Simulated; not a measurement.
# C5H5FO3 at 2 levels of theory: results, times and hardware

C5H5FO3 (SMILES COC1C(=O)OC=C1F) has 14 atoms, and is taken here as neutral and with spin multiplicity 1. A run at the r²SCAN-D4/def2-SVP level (151 basis functions) finished in 2.1 s, on 4 threads of an Arm Neoverse V1. Every run below took under ten seconds.

Neighbour distances: C–F 1.33 Å, C–O 1.19 to 1.41 Å, C–C 1.33 to 1.55 Å, C–H 1.07 to 1.11 Å. Single points, run with an electronic-structure code. Hardware for each run: 4 threads of an Arm Neoverse V1.

| Method | Basis | Energy (hartree) | Wall time | Notes |
| --- | --- | --- | --- | --- |
| r²SCAN-D4 | def2-SVP (151 functions) | −518.34695 | 2.1 s | no search from other starts |
| HF | STO-3G (50 functions) | −509.46202 | 0.22 s |  |

No ratio is drawn from the two times, since the runs differ in settings.

The r²SCAN-D4/def2-SVP run was launched with `dft run input.yaml --threads 4 --pin off --max-ram 7830MiB --events-out events.jsonl --progress --plain --runs-dir runs`.

Each time is the wall time of a single run on a shared host, where other jobs can slow it. The times of the program are those of a development build of December 2026. Unless noted, its times include a search for a lower state from other starts. Results belong to these settings; their convergence is not shown here.
